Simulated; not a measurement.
BSiNH3OCl: results and run times by method

BSiNH3OCl (SMILES O[Si]1(Cl)BN1) has 8 atoms, and is taken here as neutral and with spin multiplicity 1. A run at the CCSD(T)/def2-TZVPP level (219 basis functions) took 36 s, on 2 threads of an AMD EPYC 9R45 (Zen 5). Every run below took under a minute.

Neighbour distances include: Si–Cl 2.06 Å, Si–O 1.63 Å, Si–N 1.72 Å, B–Si 1.90 Å. Single points, run with an electronic-structure code. Each one ran with 2 threads of an AMD EPYC 9R45 (Zen 5).

Method      Basis                       Energy (hartree)  Correlation energy (hartree)  HOMO–LUMO gap (eV)  Dipole (D)  Wall time  Notes
LDA         def2-TZVPP (219 functions)  −902.62096        –                             4.34                –           0.70 s
revPBE-D4   def2-TZVPP (219 functions)  −906.34919        –                             4.54                –           1.1 s
B97M-V      def2-TZVPP (219 functions)  −906.31445        –                             5.09                –           3.9 s
r²SCAN-D4   def2-TZVPP (219 functions)  −906.39060        –                             5.01                1.54        2.3 s      also forces
HSE06-D4    def2-TZVPP (219 functions)  −906.05899        –                             5.89                –           1.8 s
PBE0-D4     def2-TZVPP (219 functions)  −906.08123        –                             6.67                –           1.6 s
r²SCANh-D4  def2-TZVPP (219 functions)  −906.37914        –                             5.80                –           2.5 s
B2PLYP      def2-TZVPP (219 functions)  −906.16274        –                             –                   –           2.8 s      13 frozen orbitals
MP2         def2-QZVPP (401 functions)  −905.31804        −0.91032                      –                   –           9.0 s      13 frozen orbitals
RPA@PBE     def2-TZVPP (219 functions)  −905.66812        −1.34770                      –                   –           2.4 s      13 frozen orbitals
CCSD(T)     def2-TZVPP (219 functions)  −905.28978        −0.91149                      –                   –           36 s       13 frozen orbitals

At the same numerical settings on the same kind of machine, B2PLYP/def2-TZVPP took about 2.5 times as long as revPBE-D4/def2-TZVPP, RPA@PBE/def2-TZVPP about 2.2 times and CCSD(T)/def2-TZVPP about 32 times. No ratio to revPBE-D4/def2-TZVPP is drawn for r²SCAN-D4/def2-TZVPP or MP2/def2-QZVPP, since the runs differ in settings.

The CCSD(T)/def2-TZVPP run was launched with:
    dft run in.yaml --threads 2 --pin off --events-out ev --progress --plain --max-ram 4352MiB

Times are wall-clock times, each measured once on a shared host, where other jobs can slow it. The times of the program are those of a development build of December 2026. Unless noted, its times include a search for a lower state from other starts. Results belong to these settings; their convergence is not shown here.
